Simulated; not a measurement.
W32S65 at 3 levels of theory: results, times and hardware

The system is a supercell of composition W32S65. A run at the HSE06 level (97 atoms, 1×1×1 shifted k mesh) finished in 33 s, on one NVIDIA H100 GPU and 4 threads of an AMD EPYC 7R13 (Zen 3), building on an earlier run. Every run below took under a minute.

Cell: 97 atoms, edges of 12.508, 12.508 and 12.165 Å, angles of 90°, 90° and 120°, 16.99 Å³ per atom. Single points with forces, computed with an electronic-structure code. Settings: no spin polarisation. Hardware for each run: one NVIDIA H100 GPU and 4 threads of an AMD EPYC 7R13 (Zen 3).

Method  Basis                         k mesh         Gap (eV)  Largest force (eV/Å)  Wall time  Notes
PBE     PAW (an earlier set), 420 eV  2×2×2 shifted  1.18      0.085                 15 s       started from an earlier run; also populations and analysis of states
r²SCAN  PAW (an earlier set), 500 eV  1×1×1 shifted  1.38      0.475                 4.2 s
HSE06   PAW (an earlier set), 420 eV  1×1×1 shifted  1.87      0.602                 33 s       started from an earlier run; also populations and analysis of states

No ratio to PBE is drawn for r²SCAN or HSE06, since the runs differ in settings.

Times are wall-clock times, each measured once on a shared host, where other jobs can slow it. Other jobs may have used the GPU too. The program was a development build of December 2026, and later builds may differ in speed. Gaps lie between the cell's highest filled and lowest empty level on the k mesh. The results hold for the settings shown, and need not be converged.
